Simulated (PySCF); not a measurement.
# The cost of calculations on C5H5FO2

C5H5FO2 (SMILES C=COC=C(F)C=O) has 13 atoms, and is taken here as neutral and with spin multiplicity 1. A run at the PBE0/def2-SVP level (137 basis functions) needed 6.4 s in PySCF, on 1 thread of an Arm Neoverse V1. Every run below took under a minute.

Neighbour distances: C–F 1.36 Å, C–O 1.21 to 1.38 Å, C–C 1.32 to 1.45 Å, C–H 1.07 to 1.10 Å. NMR calculation, run with PySCF 2.14.0 (with in-house routines). Settings: pcSseg-1 (161 functions); density fitting; continuum solvent, dichloromethane. ωB97X-D took 21 s on 1 thread of an Arm Neoverse V1. Result: mean C shielding 36.3 ppm, mean H shielding 24.89 ppm, HOMO–LUMO gap 8.78 eV.

The geometry is the same as above. Single point, run with PySCF 2.14.0 (with in-house routines). Settings: def2-SVP (137 functions); density fitting; continuum solvent, dichloromethane. PBE0 took 6.4 s on 1 thread of an Arm Neoverse V1. Result: energy −442.93937 hartree, HOMO–LUMO gap 5.23 eV, dipole 3.17 D.

Times are wall-clock times, each measured once on a shared host, where other jobs can slow it. Results belong to these settings; their convergence is not shown here.
